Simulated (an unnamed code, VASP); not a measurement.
Ta12N19: results and run times by method

The system is a supercell of composition Ta12N19 with a charge of +1 per cell. A run at the HSE06 level (31 atoms, 1×1×1 shifted k mesh) took 47 s in the unnamed code, on 8 threads of an Arm Neoverse V1, building on an earlier run.

Cell: 31 atoms, edges of 5.462, 10.924 and 10.235 Å, angles of 90°, 90° and 138.4°, 13.07 Å³ per atom. Single points with forces, run with the unnamed code. Settings: a 1×1×1 shifted k mesh; no spin polarisation. Each run used 8 threads of an Arm Neoverse V1.

Method  Basis                         Gap (eV)  Largest force (eV/Å)  Wall time  Notes
LDA     PAW (an earlier set), 420 eV  1.20      0.263                 4.0 s
r²SCAN  PAW (an earlier set), 500 eV  1.50      0.269                 6.7 s
HSE06   PAW (an earlier set), 420 eV  2.13      0.299                 47 s       started from an earlier run; also populations and analysis of states

No ratio to LDA is drawn for r²SCAN or HSE06, since the runs differ in settings. From LDA to HSE06 the gap goes from 1.20 to 2.13 eV. At one k point in this cell, the results of HSE06 may be off.

The cell is the same as above. Single points with forces and stress, run with VASP 6.6.1. Settings: a 1×1×1 shifted k mesh; no spin polarisation; symmetry off.

Method  Basis                   Largest force (eV/Å)  Hardware                      Notes
PBEsol  PAW (N, Ta_pv), 520 eV  0.078                 1 MPI rank, AMD EPYC (Zen 5)
r²SCAN  PAW (N, Ta_pv), 580 eV  0.299                 1 MPI rank, Intel Xeon
HSE06   PAW (N, Ta_pv), 520 eV  0.321                 1 MPI rank, Intel Xeon        PRECFOCK = Fast; also fields on a grid

r²SCAN and HSE06 include a first step with PBE.

The HSE06 (unnamed code) run was launched with:
    dft run input.yaml --threads 8 --pin off --max-ram 19783MiB --backend cpu --events-out ev --progress --plain --runs-dir out

Each time is the wall time of a single run on a host shared with other jobs, which makes it rough. The times of the unnamed code are those of a development build of December 2026. Gaps lie between the cell's highest filled and lowest empty level on the k mesh. The 1×1×1 mesh is coarse, and a denser one would cost more. The results hold for the settings shown, and need not be converged.
